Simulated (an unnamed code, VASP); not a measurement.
# Al11H36: results and run times by method

The system is a supercell of composition Al11H36 with a charge of −2 per cell. A run at the r²SCAN level (47 atoms, 3×3×3 k mesh) took 4.5 min in VASP, on one NVIDIA H100 GPU and 4 MPI ranks on an AMD EPYC 7R13 (Zen 3).

Cell: 47 atoms, edges of 9.352, 7.893 and 9.113 Å, angles of 66.3°, 50.6° and 63.1°, 9.73 Å³ per atom. Single point with forces, stress, populations and field gradients, run with VASP 6.6.1. Settings: plane waves to 440 eV with PAW (Al, H); a 3×3×3 k mesh; spin-polarised. r²SCAN took 4.5 min on one NVIDIA H100 GPU and 4 MPI ranks on an AMD EPYC 7R13 (Zen 3). Result: no gap, largest force 0.182 eV/Å.

The time of r²SCAN includes a first step with PBE, which took 2.0 min.

Starting cell: 47 atoms, edges of 9.352, 7.893 and 9.113 Å, angles of 66.3°, 50.6° and 63.1°, 9.73 Å³ per atom. Its atoms' positions may differ from those above. Relaxation of the atoms, computed with the unnamed code. Further output: populations and field gradients. Settings: plane waves to 420 eV with PAW; a 3×3×3 k mesh; spin-polarised; PBE. Result: no gap.

Each step of the r²SCAN run was launched with `mpirun -np 4 vasp_std > vasp.out`.

Times are wall-clock times, each measured once on a host shared with other jobs, which makes it rough. Other jobs may have used the GPU too. Some runs may not have reached the lowest state. Results belong to these settings; their convergence is not shown here.
